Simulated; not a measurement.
# What PBEsol and HSE06 cost for NbZn31S32

The system is a supercell of composition NbZn31S32 with a charge of +2 per cell. A run at the HSE06 level (64 atoms, 1×1×1 shifted k mesh) finished in 43 s, on one NVIDIA GB200 GPU and 8 threads of an Arm Neoverse V2. Every run below took under a minute.

Cell: 64 atoms, edges of 10.713 Å, angles of 90°, 19.21 Å³ per atom. Single point with forces, populations and analysis of states, computed with an electronic-structure code. Settings: plane waves to 420 eV with PAW; a 1×1×1 shifted k mesh; spin-polarised; symmetry off. HSE06 took 43 s on one NVIDIA GB200 GPU and 8 threads of an Arm Neoverse V2. Result: largest force 0.131 eV/Å.

At one k point in this cell, the results of HSE06 may be off.

Starting cell: 64 atoms, edges of 10.713 Å, angles of 90°, 19.21 Å³ per atom. Its atoms' positions may differ from those above. Relaxation of the atoms, run with an electronic-structure code. Further output: populations. Settings: plane waves to 420 eV with PAW; a 1×1×1 shifted k mesh; spin-polarised; symmetry off. PBEsol took 11 s on one NVIDIA GB200 GPU and 8 threads of an Arm Neoverse V2. Result: gap 0.07 eV, net moment 1.00 μB.

The HSE06 run was launched with `dft run in.yaml --threads 8 --pin off --max-ram 118750MiB --runs-dir r --events-out ev --progress --plain --backend cuda --devices 0, --max-vram 170GiB`.

Each time is the wall time of a single run on a shared host, where other jobs can slow it. Other jobs may have used the GPU too. The program was a development build of December 2026, and later builds may differ in speed. With spin, its times can include a search for a lower state. Gaps lie between the cell's highest filled and lowest empty level on the k mesh. The results hold for the settings shown, and need not be converged.
